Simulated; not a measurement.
# SnSiNH3: results and run times by method

SnSiNH3 (SMILES N#[SiH-][SnH2+]) has 6 atoms, and is taken here as neutral and with spin multiplicity 1. A run at the r²SCAN-D4/def2-SVP level (73 basis functions) needed 1.2 s, on 2 threads of an Arm Neoverse V1. Every run below took under ten seconds.

Neighbour distances: Sn–Si 2.95 Å, Si–N 1.57 Å, Sn–H 1.88 Å, Si–H 1.45 Å. Single points, run with an electronic-structure code. Hardware for each run: 2 threads of an Arm Neoverse V1.
- r²SCAN-D4 (def2-SVP, 73 functions; no search from other starts; core potential): 1.2 s; energy −560.08457 hartree
- HF (STO-3G, 44 functions): 0.32 s; energy −6304.12099 hartree

No ratio is drawn from the two times, since the runs differ in settings.

The r²SCAN-D4/def2-SVP run was launched with `dft run input.yaml --threads 2 --pin off --max-ram 4350MiB --events-out events.jsonl --progress --plain --runs-dir runs`.

Times are wall-clock times, each measured once on a shared host, where other jobs can slow it. The program was a development build of December 2026, and later builds may differ in speed. Unless noted, its times include a search for a lower state from other starts. The results hold for the settings shown, and need not be converged.
